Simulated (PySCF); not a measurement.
# What ωB97X-D and PBE0 cost for C6H8O2

C6H8O2 (SMILES C=CCC1CC(=O)O1) has 16 atoms, and is taken here as neutral and with spin multiplicity 1. An NMR calculation at the PBE0/pcSseg-1 level (176 basis functions) took 17 s in PySCF, on 1 thread of an Intel Xeon 6975P-C (Granite Rapids).

Neighbour distances: C–O 1.19 to 1.45 Å, C–C 1.32 to 1.54 Å, C–H 1.08 to 1.09 Å. NMR calculations with field gradients, computed with PySCF 2.14.0 (with in-house routines). Settings: density fitting. Each one ran with 1 thread of an Intel Xeon 6975P-C (Granite Rapids).

| Method | Basis | Mean C shielding (ppm) | Mean H shielding (ppm) | HOMO–LUMO gap (eV) | Wall time |
| --- | --- | --- | --- | --- | --- |
| PBE0 | pcSseg-1 (176 functions) | 86.9 | 27.63 | 7.83 | 17 s |
| ωB97X-D | MINI (48 functions) | 143.0 | 26.15 | 11.32 | 4.5 s |

No ratio is drawn from the two times, since the runs differ in settings.

Each time is the wall time of a single run on a shared host, where other jobs can slow it. The results hold for the settings shown, and need not be converged.
